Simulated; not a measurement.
LaHg3: results and run times by method

The system is a crystal of composition LaHg3. A relaxation of cell and atoms at the r²SCAN level (8 atoms, 6×6×8 k mesh) needed 4.1 min, on 1 thread of an Arm Neoverse V2. Every run below took under five minutes.

Starting cell: 8 atoms, space group P6_3/mmc, edges of 6.915, 6.915 and 5.034 Å, angles of 90°, 90° and 120°, 26.06 Å³ per atom. Relaxations of cell and atoms, computed with an electronic-structure code. Settings: a 6×6×8 k mesh; no spin polarisation. Each run used 1 thread of an Arm Neoverse V2.

Method  Basis        Relaxed volume (Å³/atom)  Gap (eV)  Wall time
PBE     PAW, 420 eV  26.65                     none      2.5 min
r²SCAN  PAW, 500 eV  25.95                     none      4.1 min

No ratio is drawn from the two times, since the runs differ in settings.

The r²SCAN run was launched with:
    dft run input.yaml --threads 1 --pin off --max-ram 2560MiB --backend cpu --events-out ev --progress --plain --runs-dir out

Each time is the wall time of a single run on a shared host, where other jobs can slow it. The times of the program are those of a development build of December 2026. Results belong to these settings; their convergence is not shown here.
